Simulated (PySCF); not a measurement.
# Timings for DyN3O9: PBE, PBE0 and more

DyN3O9 has 13 atoms, and is taken here as neutral and with spin multiplicity 1. A run at the PBE0 level (201 basis functions) finished in 18 s in PySCF, on 4 threads of an Arm Neoverse V1, building on an earlier run.

Neighbour distances: Dy–O 2.33 Å, Dy–N 2.78 Å, N–O 1.20 to 1.31 Å. Single points with forces, computed with PySCF 2.14.0. Settings: Dy lcecp-1-SVP with ECP55, O def2-SVP, N def2-SVP (201 functions); density fitting; 9 f electrons in the core, outside the multiplicity; started from an earlier run. Each run used 4 threads of an Arm Neoverse V1.

| Method | Energy (hartree) | HOMO–LUMO gap (eV) | Wall time |
| --- | --- | --- | --- |
| PBE | −876.85148 | 3.67 | 14 s |
| r²SCAN | −877.24578 | 4.17 | 24 s |
| HF | −872.86117 | 15.38 | 11 s |
| PBE0 | −876.72941 | 6.47 | 18 s |

No ratio to PBE is drawn for r²SCAN or PBE0, because of a start from an earlier run.

The PBE0 run was launched with `OMP_NUM_THREADS=4 python run.py`.

Each time is the wall time of a single run on a host shared with other jobs, which makes it rough. Results belong to these settings; their convergence is not shown here.
